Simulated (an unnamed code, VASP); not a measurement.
# What HSE06 cost for Sn7Ge17O48

The system is a periodic cell of composition Sn7Ge17O48. A run at the HSE06 level (72 atoms, 1×1×1 k mesh) took 4.4 min in the unnamed code, on 7 threads of an Arm Neoverse V2.

Cell: 72 atoms, space group P1, edges of 9.092, 9.082 and 8.917 Å, angles of 90°, 10.23 Å³ per atom. Single point with forces, populations and analysis of states, computed with the unnamed code. Settings: plane waves to 420 eV with PAW; a 1×1×1 k mesh; no spin polarisation. HSE06 took 4.4 min on 7 threads of an Arm Neoverse V2. Result: gap 3.10 eV, largest force 0.196 eV/Å.

The cell is the same as above. Single point with forces, stress and fields on a grid, run with VASP 6.6.1. Settings: plane waves to 600 eV with PAW (Ge_d, O, Sn_d); a 1×1×1 shifted k mesh; no spin polarisation; PBEsol with 1 MPI rank on an Intel Xeon. Result: gap 4.06 eV, pressure 0.1 GPa, largest force 0.052 eV/Å.

The HSE06 run was launched with `dft run in.yaml --threads 7 --pin off --max-ram 13300MiB --runs-dir r --events-out ev --progress --plain`.

Times are wall-clock times, each measured once on a shared host, where other jobs can slow it. The unnamed code was a development build of December 2026, and later builds may differ in speed. Gaps are read on the k mesh, which can miss the band edges. The 1×1×1 mesh is coarse, and a denser one would cost more. Results belong to these settings; their convergence is not shown here.
